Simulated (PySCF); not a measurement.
# C5H7N3 at 3 levels of theory: results, times and hardware

C5H7N3 (SMILES C=Nc1ccn(C)n1) has 15 atoms, and is taken here as neutral and with spin multiplicity 1. An NMR calculation at the PBE0/pcSseg-1 level (171 basis functions) finished in 25 s in PySCF, on 1 thread of an Arm Neoverse V2.

Neighbour distances: N–N 1.32 Å, C–N 1.26 to 1.43 Å, C–C 1.37 to 1.41 Å, C–H 1.07 to 1.09 Å. NMR calculations, computed with PySCF 2.14.0 (with in-house routines). Settings: density fitting.

| Method | Basis | Mean C shielding (ppm) | Mean H shielding (ppm) | HOMO–LUMO gap (eV) | Wall time | Hardware | Notes |
| --- | --- | --- | --- | --- | --- | --- | --- |
| BP86 | MINI (47 functions) | 120.1 | 24.35 | 3.27 | 6.4 s | 1 thread, Arm Neoverse V2 |  |
| PBE | pcSseg-1 (171 functions) | 64.2 | 25.76 | 3.62 | 2.0 min | 1 thread, Intel Xeon at 2.5 GHz | also field gradients and a triplet excitation |
| PBE0 | pcSseg-1 (171 functions) | 66.3 | 25.78 | 5.76 | 25 s | 1 thread, Arm Neoverse V2 | also field gradients and fields on a grid |

No ratio to PBE/pcSseg-1 is drawn for PBE0/pcSseg-1, since the runs differ in hardware and settings.

Times are wall-clock times, each measured once on a shared host, where other jobs can slow it. The results hold for the settings shown, and need not be converged.
